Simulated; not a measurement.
# How long does CCSD(T) take for MgBH2?

MgBH2 has 4 atoms, and is taken here with a charge of +1 and with spin multiplicity 3, which need not be its ground state. A run at the CCSD(T)/def2-QZVPP level (180 basis functions) needed 61 s, on 4 threads of an Arm Neoverse V2. Every run below took under five minutes.

Neighbour distances: Mg–B 2.23 Å, Mg–H 1.95 Å, B–H 1.18 to 1.23 Å. Single points, computed with an electronic-structure code. Settings: def2-QZVPP (180 functions); unrestricted.

| Method | Energy (hartree) | Correlation energy (hartree) | Wall time | Hardware | Notes |
| --- | --- | --- | --- | --- | --- |
| BLYP | −225.73131 | – | 18 s | 1 thread, Arm Neoverse V2 |  |
| PBE | −225.56601 | – | 15 s | 1 thread, Arm Neoverse V2 |  |
| B97M-V | −225.70226 | – | 58 s | 1 thread, Arm Neoverse V2 |  |
| r²SCAN | −225.69605 | – | 29 s | 1 thread, Arm Neoverse V2 |  |
| HF | −225.12621 | – | 8.5 s | 1 thread, Arm Neoverse V2 |  |
| B3LYP | −225.76419 | – | 26 s | 1 thread, Arm Neoverse V2 |  |
| PBE0 | −225.59207 | – | 20 s | 1 thread, Arm Neoverse V2 |  |
| ωB97M-V | −225.69433 | – | 60 s | 1 thread, Arm Neoverse V2 |  |
| B2PLYP | −225.59377 | – | 23 s | 1 thread, Arm Neoverse V2 | 6 frozen orbitals |
| CCSD(T) | −225.23849 | −0.11227 | 61 s | 4 threads, Arm Neoverse V2 | 6 frozen orbitals |

No ratio to PBE is drawn for the higher levels, because of different hardware or searches for a lower state.

The CCSD(T) run was launched with `dft run in.yaml --threads 4 --pin off --events-out ev --progress --plain --max-ram 9574MiB`.

Times are wall-clock times, each measured once on a host shared with other jobs, which makes it rough. The times of the program are those of a development build of December 2026. Unless noted, its times include a search for a lower state from other starts. The results hold for the settings shown, and need not be converged.
